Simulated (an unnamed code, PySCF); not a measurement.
# How long does PBE0 take for C5H11BS?

C5H11BS (SMILES CB(C)C1(C)CS1) has 18 atoms, and is taken here as neutral and with spin multiplicity 1. An NMR calculation at the PBE0/pcSseg-1 level (181 basis functions) needed 47 s in PySCF, on 1 thread of an Arm Neoverse N1.

Neighbour distances: C–S 1.80 to 1.86 Å, C–C 1.48 to 1.51 Å, B–C 1.57 to 1.58 Å, C–H 1.08 to 1.09 Å. Single points, computed with the unnamed code. Each one ran with 4 threads of an Arm Neoverse V1.

| Method | Basis | Energy (hartree) | Notes |
| --- | --- | --- | --- |
| r²SCAN-D4 | def2-SVP (157 functions) | −619.74565 | no search from other starts |
| HF | STO-3G (50 functions) | −610.99199 |  |

Neighbour distances: C–S 1.80 to 1.86 Å, C–C 1.48 to 1.51 Å, B–C 1.57 to 1.58 Å, C–H 1.08 to 1.09 Å. NMR calculation with field gradients, computed with PySCF 2.14.0 (with in-house routines). Settings: pcSseg-1 (181 functions); density fitting. PBE0 took 47 s on 1 thread of an Arm Neoverse N1. Result: mean C shielding 160.6 ppm, mean H shielding 30.33 ppm, HOMO–LUMO gap 5.91 eV.

The r²SCAN-D4/def2-SVP run was launched with `dft run input.yaml --threads 4 --pin off --max-ram 7830MiB --events-out events.jsonl --progress --plain --runs-dir runs`.

Times are wall-clock times, each measured once on a host shared with other jobs, which makes it rough. The unnamed code was a development build of December 2026. The results hold for the settings shown, and need not be converged.
